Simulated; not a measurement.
# Ta3Re at 2 levels of theory: results, times and hardware

The system is a crystal of composition Ta3Re. A relaxation of cell and atoms at the r²SCAN level (4 atoms, 4×4×4 k mesh) needed 17 s, on 1 thread of a virtual AMD Turin (Zen 5). Every run below took under a minute.

Starting cell: 4 atoms, space group Pm-3m, edges of 4.065 Å, angles of 90°, 16.79 Å³ per atom. Relaxations of cell and atoms, computed with an electronic-structure code. Settings: a 4×4×4 k mesh; no spin polarisation.

| Method | Basis | Relaxed volume (Å³/atom) | Gap (eV) | Wall time | Hardware |
| --- | --- | --- | --- | --- | --- |
| PBE | PAW, 420 eV | 17.78 | none | 8.4 s | 1 thread, Arm Neoverse V1 |
| r²SCAN | PAW, 500 eV | 17.52 | none | 17 s | 1 thread, virtual AMD Turin (Zen 5) |

No ratio is drawn from the two times, since the runs differ in hardware and settings.

The r²SCAN run was launched with `dft run input.yaml --threads 1 --pin off --max-ram 3072MiB --backend cpu --events-out ev --progress --plain --runs-dir out`.

Each time is the wall time of a single run on a shared host, where other jobs can slow it. The program was a development build of December 2026, and later builds may differ in speed. The results hold for the settings shown, and need not be converged.
